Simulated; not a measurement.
# Timings for AlHO2F: PBE, CCSD(T) and more

AlHO2F has 5 atoms, and is taken here with a charge of −1 and with spin multiplicity 1. A run at the CCSD(T)/def2-TZVPPD level (185 basis functions) finished in 59 s, on 2 threads of an Arm Neoverse V1.

Neighbour distances: Al–F 1.71 Å, Al–O 1.63 to 1.75 Å, O–H 0.96 Å. The geometry need not be a minimum. Single points, computed with an electronic-structure code. Settings: def2-TZVPPD (185 functions). Hardware for each run: 2 threads of an Arm Neoverse V1.

| Method | Energy (hartree) | Correlation energy (hartree) | HOMO–LUMO gap (eV) | Wall time | Notes |
| --- | --- | --- | --- | --- | --- |
| PBE-D4 | −493.27951 | – | – | 1.9 s |  |
| r²SCAN-D4 | −493.52297 | – | – | 4.0 s |  |
| B3LYP-D4 | −493.69284 | – | – | 2.9 s |  |
| PBE0-D4 | −493.28736 | – | 4.53 | 2.6 s |  |
| ωB97M-V | −493.58503 | – | – | 8.5 s |  |
| CCSD(T) | −492.83284 | −0.86526 | – | 59 s | 8 frozen orbitals |

At the same numerical settings on the same kind of machine, r²SCAN-D4 took about 2.1 times as long as PBE-D4, ωB97M-V about 4.5 times and CCSD(T) about 31 times.

The CCSD(T) run was launched with `dft run in.yaml --threads 2 --pin off --events-out ev --progress --plain --max-ram 4352MiB`.

Each time is the wall time of a single run on a shared host, where other jobs can slow it. The times of the program are those of a development build of December 2026. Unless noted, its times include a search for a lower state from other starts. Results belong to these settings; their convergence is not shown here.
